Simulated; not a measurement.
# How long does CCSD(T) take for Zn2F3?

Zn2F3 has 5 atoms, and is taken here as neutral and with spin multiplicity 4, which need not be its ground state. A run at the CCSD(T)/def2-SVP level (104 basis functions) took 33 s, on 4 threads of an Arm Neoverse V1, building on an earlier run. Every run below took under a minute.

Neighbour distances: Zn–Zn 3.00 Å, Zn–F 1.94 to 2.18 Å. Single points, run with an electronic-structure code. Settings: unrestricted; no search from other starts. Each one ran with 4 threads of an Arm Neoverse V1.

| Method | Basis | Energy (hartree) | Correlation energy (hartree) | Wall time | Notes |
| --- | --- | --- | --- | --- | --- |
| PBE-D4 | def2-TZVP (189 functions) | −3857.58432 | – | 3.6 s | started from an earlier run |
| r²SCAN-D4 | def2-TZVP (189 functions) | −3858.25639 | – | 8.5 s | started from an earlier run |
| HF | def2-TZVP (189 functions) | −3854.01818 | – | 7.0 s | started from an earlier run |
| B3LYP-D4 | 6-31G (81 functions) | −3857.67522 | – | 2.7 s |  |
| PBE0-D4 | def2-TZVP (189 functions) | −3857.60943 | – | 7.5 s | started from an earlier run |
| B2PLYP | def2-TZVP (189 functions) | −3857.62430 | – | 9.0 s | 21 frozen orbitals; started from an earlier run |
| MP2 | def2-TZVP (189 functions) | −3855.54275 | −1.52456 | 8.0 s | 21 frozen orbitals; started from an earlier run |
| CCSD(T) | def2-SVP (104 functions) | −3854.27318 | −1.11620 | 33 s | 21 frozen orbitals; started from an earlier run |

No ratio to PBE-D4/def2-TZVP is drawn for the higher levels, because of different settings or a start from an earlier run.

The CCSD(T)/def2-SVP run was launched with `dft run in.yaml --threads 4 --pin off --events-out ev --progress --plain --max-ram 4787MiB`.

Times are wall-clock times, each measured once on a shared host, where other jobs can slow it. The times of the program are those of a development build of December 2026. The results hold for the settings shown, and need not be converged.
